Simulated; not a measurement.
# Timings for C2H8AgBr2N2: PBE, PBE0 and more

C2H8AgBr2N2 has 15 atoms, and is taken here with a charge of −1 and with spin multiplicity 3, which need not be its ground state. A run at the PBE0-D4/def2-TZVP level (308 basis functions) needed 21 s, on 6 threads of an Intel Xeon at 2.7 GHz.

Neighbour distances include: Ag–Br 2.51 Å, Ag–N 2.32 Å, C–N 1.47 Å, C–C 1.53 Å. Single points, computed with an electronic-structure code. Settings: def2-TZVP (308 functions); unrestricted; no search from other starts; core potential. Hardware for each run: 6 threads of an Intel Xeon at 2.7 GHz.
- PBE-D4 (started from an earlier run): 7.0 s; energy −5484.99210 hartree
- revPBE-D4 (started from an earlier run): 8.0 s; energy −5485.57310 hartree
- PBE0-D4: 21 s; energy −5485.15484 hartree

No ratio to PBE-D4 is drawn for PBE0-D4, since the runs differ in settings. The highest filled level lies above zero in at least one run, where the extra charge is then held only by the finite basis.

The PBE0-D4 run was launched with `dft run in.yaml --threads 6 --pin off --events-out ev --progress --plain --max-ram 7833MiB`.

Times are wall-clock times, each measured once on a host shared with other jobs, which makes it rough. The program was a development build of December 2026, and later builds may differ in speed. The results hold for the settings shown, and need not be converged.
